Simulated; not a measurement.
Timings for SiNHOBrF: r²SCAN, CCSD(T) and more

SiNHOBrF (SMILES O=N[SiH](F)Br) has 6 atoms, and is taken here as neutral and with spin multiplicity 1. A run at the CCSD(T)/def2-SVP level (97 basis functions) needed 12 s, on 1 thread of an AMD EPYC 9R45 (Zen 5). Every run below took under a minute.

Neighbour distances include: Si–Br 2.19 Å, Si–F 1.61 Å, Si–N 1.87 Å, N–O 1.20 Å. Single points, computed with an electronic-structure code. Each run used 1 thread of an AMD EPYC 9R45 (Zen 5).

Method   Basis                       Energy (hartree)  Correlation energy (hartree)  Wall time  Notes
MP2      def2-TZVPP (197 functions)  −3091.87384       −1.05794                      5.7 s      17 frozen orbitals
CCSD(T)  def2-SVP (97 functions)     −3090.98154       −0.88475                      12 s       17 frozen orbitals

No cost ratio is given, since the runs differ in settings.

Another geometry was used too. Neighbour distances include: Si–Br 2.21 Å, Si–F 1.59 Å, Si–N 1.73 Å, N–O 1.21 Å. Single point, run with an electronic-structure code. Settings: def2-SVP (97 functions); no search from other starts. r²SCAN-D4 took 1.1 s on 1 thread of an AMD EPYC 9R45 (Zen 5). Result: energy −3093.34422 hartree.

The CCSD(T)/def2-SVP run was launched with:
    dft run input.yaml --threads 1 --pin off --max-ram 2610MiB --events-out events.jsonl --progress --plain --runs-dir runs

Times are wall-clock times, each measured once on a host shared with other jobs, which makes it rough. The times of the program are those of a development build of December 2026. Unless noted, its times include a search for a lower state from other starts. The results hold for the settings shown, and need not be converged.
